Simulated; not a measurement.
# C4H3Cl2FO: results and run times by method

C4H3Cl2FO (SMILES C=C(Cl)OC=C(F)Cl) has 11 atoms, and is taken here as neutral and with spin multiplicity 1. A run at the r²SCAN-D4/def2-SVP level (135 basis functions) took 2.1 s, on 4 threads of an Arm Neoverse V1.

Neighbour distances include: C–Cl 1.71 to 1.74 Å, C–F 1.34 Å, C–O 1.35 to 1.36 Å, C–C 1.33 Å. Single points, computed with an electronic-structure code. Each run used 4 threads of an Arm Neoverse V1.

| Method | Basis | Energy (hartree) | Wall time | Notes |
| --- | --- | --- | --- | --- |
| r²SCAN-D4 | def2-SVP (135 functions) | −1248.85825 | 2.1 s | no search from other starts |
| HF | STO-3G (51 functions) | −1232.30401 | 0.20 s |  |

No ratio is drawn from the two times, since the runs differ in settings.

The r²SCAN-D4/def2-SVP run was launched with `dft run input.yaml --threads 4 --pin off --max-ram 7830MiB --events-out events.jsonl --progress --plain --runs-dir runs`.

Each time is the wall time of a single run on a shared host, where other jobs can slow it. The times of the program are those of a development build of December 2026. Unless noted, its times include a search for a lower state from other starts. The results hold for the settings shown, and need not be converged.
